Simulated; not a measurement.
# Si2OCl2: results and run times by method

Si2OCl2 has 5 atoms, and is taken here as neutral and with spin multiplicity 3, which need not be its ground state. A run at the PBE0/def2-TZVPD level (218 basis functions) needed 40 s, on 1 thread of an Intel Xeon Platinum 8259CL (Cascade Lake). Every run below took under a minute.

Neighbour distances: Si–Cl 2.11 Å, Si–O 1.67 Å. Single point, run with an electronic-structure code. Settings: def2-TZVPD (218 functions); unrestricted. PBE0 took 40 s on 1 thread of an Intel Xeon Platinum 8259CL (Cascade Lake). Result: energy −1574.10494 hartree.

Another geometry was used too. Neighbour distances: Si–Cl 2.06 to 2.07 Å, Si–O 1.62 Å. Single point, computed with an electronic-structure code. Settings: def2-SVP (86 functions); unrestricted; no search from other starts. r²SCAN-D4 took 6.3 s on 1 thread of an Intel Xeon Platinum 8259CL (Cascade Lake). Result: energy −1573.96584 hartree.

The PBE0/def2-TZVPD run was launched with `dft run input.yaml --threads 1 --pin off --max-ram 2610MiB --events-out events.jsonl --progress --plain --runs-dir runs`.

Times are wall-clock times, each measured once on a host shared with other jobs, which makes it rough. The times of the program are those of a development build of December 2026. Unless noted, its times include a search for a lower state from other starts. The results hold for the settings shown, and need not be converged.
